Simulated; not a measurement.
What PBE and CCSDT(Q) cost for CH3Ta

CH3Ta has 5 atoms, and is taken here as neutral and with spin multiplicity 3, which need not be its ground state. A run at the CCSDT(Q)/def2-SVP level (61 basis functions) took 20 s, on one NVIDIA H100 GPU and 2 threads of an AMD EPYC 7R13 (Zen 3). Every run below took under five minutes.

Neighbour distances: Ta–C 2.14 Å, C–H 1.10 to 1.11 Å. Single points, run with an electronic-structure code. Settings: def2-SVP (61 functions); core potential.

Method    Energy (hartree)  Correlation energy (hartree)  Dipole (D)  Wall time  Hardware                                            Notes
PBE       −96.69534         –                             –           27 s       1 thread, AMD EPYC 7R13 (Zen 3)                     unrestricted
r²SCAN    −96.72930         –                             0.58        71 s       1 thread, AMD EPYC 7R13 (Zen 3)                     unrestricted; also forces
HF        −95.85614         –                             –           4.8 s      1 thread, AMD EPYC 7R13 (Zen 3)                     unrestricted
B3LYP     −96.75738         –                             –           6.5 s      1 thread, AMD EPYC 7R13 (Zen 3)                     unrestricted
BHLYP     −96.59098         –                             –           7.0 s      1 thread, AMD EPYC 7R13 (Zen 3)                     unrestricted
ωB97M-V   −96.61132         –                             0.44        35 s       1 thread, AMD EPYC 7R13 (Zen 3)                     unrestricted; also forces
B2PLYP    −96.48583         –                             –           10 s       1 thread, AMD EPYC 7R13 (Zen 3)                     5 frozen orbitals; unrestricted
RPA@PBE   −96.24736         −0.42115                      –           31 s       1 thread, AMD EPYC 7R13 (Zen 3)                     5 frozen orbitals; unrestricted
CCSD(T)   −96.11398         −0.26802                      –           53 s       1 thread, AMD EPYC 7R13 (Zen 3)                     5 frozen orbitals; restricted open-shell; also forces
CCSDT(Q)  −96.11835         −0.26221                      –           20 s       1 × NVIDIA H100 + 2 threads, AMD EPYC 7R13 (Zen 3)  5 frozen orbitals; unrestricted

No ratio to PBE is drawn for the higher levels, because of different hardware or settings or searches for a lower state. ⟨S²⟩ of the unrestricted determinant reaches 2.59, against 2.00 for a pure spin state. The T1 diagnostic reaches 0.077, so coupled cluster is less dependable here than usual.

The CCSDT(Q) run was launched with:
    dft run in.yaml --threads 2 --pin off --events-out ev --progress --plain --max-ram 24576MiB --backend cuda --devices 0, --max-vram 18GiB

Each time is the wall time of a single run on a host shared with other jobs, which makes it rough. Other jobs may have used the GPU too. The program was a development build of December 2026, and later builds may differ in speed. Unless noted, its times include a search for a lower state from other starts. Results belong to these settings; their convergence is not shown here.
